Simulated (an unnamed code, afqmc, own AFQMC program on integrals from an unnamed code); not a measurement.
# What PBE cost for CH2Ag

CH2Ag has 4 atoms, and is taken here as neutral and with spin multiplicity 4, which need not be its ground state.

Neighbour distances: C–H 1.09 Å. No bond of normal length joins CH2 and Ag, which come within 4.58 Å. Single points, run with the unnamed code. Settings: unrestricted; core potential.

| Method | Basis | Energy (hartree) | Correlation energy (hartree) | Wall time | Hardware | Notes |
| --- | --- | --- | --- | --- | --- | --- |
| PBE | def2-TZVP (83 functions) | −186.08830 | – | 1.2 s | 1 thread, AMD EPYC 7R13 (Zen 3) |  |
| r²SCAN | def2-TZVP (83 functions) | −186.16221 | – | 2.9 s | 1 thread, AMD EPYC 7R13 (Zen 3) |  |
| B3LYP | def2-TZVP (83 functions) | −186.19774 | – | 1.4 s | 1 thread, AMD EPYC 7R13 (Zen 3) |  |
| PBE0 | def2-TZVP (83 functions) | −186.08191 | – | 1.4 s | 1 thread, AMD EPYC 7R13 (Zen 3) |  |
| ωB97M-V | def2-TZVP (83 functions) | −186.03611 | – | 6.0 s | 1 thread, AMD EPYC 7R13 (Zen 3) |  |
| B2PLYP | def2-TZVP (83 functions) | −185.89824 | – | 2.1 s | 1 thread, AMD EPYC 7R13 (Zen 3) | 5 frozen orbitals |
| CCSD(T) | def2-TZVPP (115 functions) | −185.56537 | −0.51036 | 5.5 s | 1 × NVIDIA H100 + 1 thread, AMD EPYC 7R13 (Zen 3) | 5 frozen orbitals |
| CCSD(T) | def2-QZVPP (205 functions) | −185.60992 | −0.55208 | 13 s | 1 × NVIDIA H100 + 1 thread, AMD EPYC 7R13 (Zen 3) | 5 frozen orbitals |

No ratio to PBE/def2-TZVP is drawn for the higher levels, because of different hardware or settings or searches for a lower state.

The geometry is the same as above. Single point, run with afqmc (an in-house AFQMC program). Settings: def2-TZVP (83 functions); unrestricted; 17 correlated electrons; integrals made beforehand; AFQMC/CISD (phaseless, with the CISD trial state; statistical error 0.11 millihartree). Result: energy −185.46790 hartree.

The AFQMC/CISD/def2-TZVP run was launched with `afqmc ham --method phaseless --trial cisd --walkers 3400 --populations 20 --least-time 60 --time-step 0.005 --steps-per-block 50 --equilibration-blocks 40 --max-blocks 4000 --target-error 0.00024 --factor-cut 1e-05 --start spin_pure --seed 549 --release-times 0.24,0.6,1.2,1.8,2.6 --release-step 0.04 --release-every 4 --taylor-order 6`.

Times are wall-clock times, each measured once on a shared host, where other jobs can slow it. Other jobs may have used the GPU too. The unnamed code was a development build of December 2026, and later builds may differ in speed. Unless noted, its times include a search for a lower state from other starts. Results belong to these settings; their convergence is not shown here.
